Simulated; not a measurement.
# C5HF7 at 2 levels of theory: results, times and hardware

C5HF7 has 13 atoms, and is taken here with a charge of +1 and with spin multiplicity 2. A run at the r²SCANh-D4/x2c-TZVPPall level (386 basis functions) took 7.5 s, on one NVIDIA H100 GPU and 4 threads of an AMD EPYC 7R13 (Zen 3).

Neighbour distances: C–F 1.31 to 1.37 Å, C–C 1.33 to 1.56 Å, C–H 1.09 Å. Single point, run with an electronic-structure code. Settings: def2-mTZVP (231 functions); unrestricted. B3LYP5 took 15 s on 4 threads of an AMD EPYC 7R13 (Zen 3). Result: energy −889.56320 hartree.

Another geometry was used too. Neighbour distances: C–F 1.38 to 1.43 Å, C–C 1.39 to 1.64 Å, C–H 1.15 Å. The geometry need not be a minimum. Single point, run with an electronic-structure code. Settings: x2c-TZVPPall (386 functions); unrestricted. r²SCANh-D4 took 7.5 s on one NVIDIA H100 GPU and 4 threads of an AMD EPYC 7R13 (Zen 3). Result: energy −890.17946 hartree.

The r²SCANh-D4/x2c-TZVPPall run was launched with `dft run in.yaml --threads 4 --pin off --events-out ev --progress --plain --max-ram 66560MiB --backend cuda --devices 0, --max-vram 37GiB`.

Each time is the wall time of a single run on a shared host, where other jobs can slow it. Other jobs may have used the GPU too. The program was a development build of December 2026, and later builds may differ in speed. Unless noted, its times include a search for a lower state from other starts. Results belong to these settings; their convergence is not shown here.
